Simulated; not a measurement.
# How long does CCSD(T) take for C4H5F3Ge?

C4H5F3Ge (SMILES FC(F)(F)C#C[CH2][GeH3]) has 13 atoms, and is taken here as neutral and with spin multiplicity 1. A run at the CCSD(T)/def2-SVP level (155 basis functions) needed 2.6 min, on 2 threads of an Arm Neoverse V1. Every run below took under five minutes.

Neighbour distances include: Ge–C 1.99 Å, C–F 1.34 to 1.35 Å, C–C 1.22 to 1.46 Å, Ge–H 1.53 to 1.54 Å. Single points, run with an electronic-structure code. Each one ran with 2 threads of an Arm Neoverse V1.

| Method | Basis | Energy (hartree) | Correlation energy (hartree) | Wall time | Notes |
| --- | --- | --- | --- | --- | --- |
| MP2 | def2-TZVPP (335 functions) | −2529.82303 | −1.62974 | 24 s | 16 frozen orbitals |
| CCSD(T) | def2-SVP (155 functions) | −2528.75840 | −1.37476 | 2.6 min | 16 frozen orbitals |

No cost ratio is given, since the runs differ in settings.

Another geometry was used too. Neighbour distances include: Ge–C 1.99 Å, C–F 1.35 Å, C–C 1.20 to 1.45 Å, Ge–H 1.49 to 1.50 Å. Single point, computed with an electronic-structure code. Settings: def2-SVP (155 functions); no search from other starts. r²SCAN-D4 took 4.8 s on 2 threads of an Arm Neoverse V1. Result: energy −2531.06879 hartree, HOMO–LUMO gap 6.40 eV.

The CCSD(T)/def2-SVP run was launched with `dft run input.yaml --threads 2 --pin off --max-ram 5220MiB --events-out events.jsonl --progress --plain --runs-dir runs`.

Each time is the wall time of a single run on a shared host, where other jobs can slow it. The times of the program are those of a development build of December 2026. Unless noted, its times include a search for a lower state from other starts. The results hold for the settings shown, and need not be converged.
